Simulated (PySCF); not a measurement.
# C5H12Se at 3 levels of theory: results, times and hardware

C5H12Se (SMILES CCC([SeH])CC) has 18 atoms, and is taken here as neutral and with spin multiplicity 1. An NMR calculation at the PBE0/pcSseg-1 level (186 basis functions) needed 34 s in PySCF, on 1 thread of an Arm Neoverse V1. Every run below took under a minute.

Neighbour distances: C–Se 2.00 Å, C–C 1.52 to 1.53 Å, Se–H 1.45 Å, C–H 1.09 to 1.10 Å. NMR calculations, computed with PySCF 2.14.0 (with in-house routines). Settings: density fitting. Hardware for each run: 1 thread of an Arm Neoverse V1.

| Method | Basis | Mean C shielding (ppm) | Mean H shielding (ppm) | HOMO–LUMO gap (eV) | Wall time | Notes |
| --- | --- | --- | --- | --- | --- | --- |
| BLYP | pcseg-1 (157 functions) | 149.7 | 30.37 | 4.65 | 33 s |  |
| PBE | 6-31G* (126 functions) | 158.5 | 30.73 | 4.67 | 24 s |  |
| PBE0 | pcSseg-1 (186 functions) | 152.3 | 30.23 | 6.78 | 34 s | also field gradients and fields on a grid |

No ratio to PBE/6-31G* is drawn for PBE0/pcSseg-1, since the runs differ in settings.

Each time is the wall time of a single run on a host shared with other jobs, which makes it rough. Results belong to these settings; their convergence is not shown here.
